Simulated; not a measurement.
# How long does r²SCAN0 take for C2H2Cl3F3OSn?

C2H2Cl3F3OSn has 12 atoms, and is taken here with a charge of −1 and with spin multiplicity 2. A run at the r²SCAN0/def2-SVP level (174 basis functions) took 12 s, on 4 threads of an AMD EPYC 7R13 (Zen 3).

Neighbour distances include: Sn–Cl 2.39 to 2.41 Å, Sn–O 2.03 Å, C–F 1.40 to 1.41 Å, C–O 1.47 Å. The geometry need not be a minimum. Single point with forces, computed with an electronic-structure code. Settings: def2-SVP (174 functions); unrestricted; core potential. r²SCAN0 took 12 s on 4 threads of an AMD EPYC 7R13 (Zen 3). Result: energy −2046.18059 hartree.

Another geometry was used too. Neighbour distances include: Sn–Cl 2.25 to 2.54 Å, Sn–O 1.88 Å, C–F 1.22 to 1.29 Å, C–O 1.26 Å. No bond of normal length joins F and C2H2Cl3F2OSn, which come within 1.79 Å. The geometry need not be a minimum. Single point with forces, run with an electronic-structure code. Settings: def2-SVP (174 functions); unrestricted; core potential. RPBE-D3(BJ) took 12 s on 4 threads of an AMD EPYC 7R13 (Zen 3). Result: energy −2046.20690 hartree.

The r²SCAN0 run was launched with `dft run in.yaml --threads 4 --pin off --events-out ev --progress --plain --max-ram 66560MiB --backend cpu`.

Each time is the wall time of a single run on a host shared with other jobs, which makes it rough. The program was a development build of December 2026, and later builds may differ in speed. Unless noted, its times include a search for a lower state from other starts. Results belong to these settings; their convergence is not shown here.
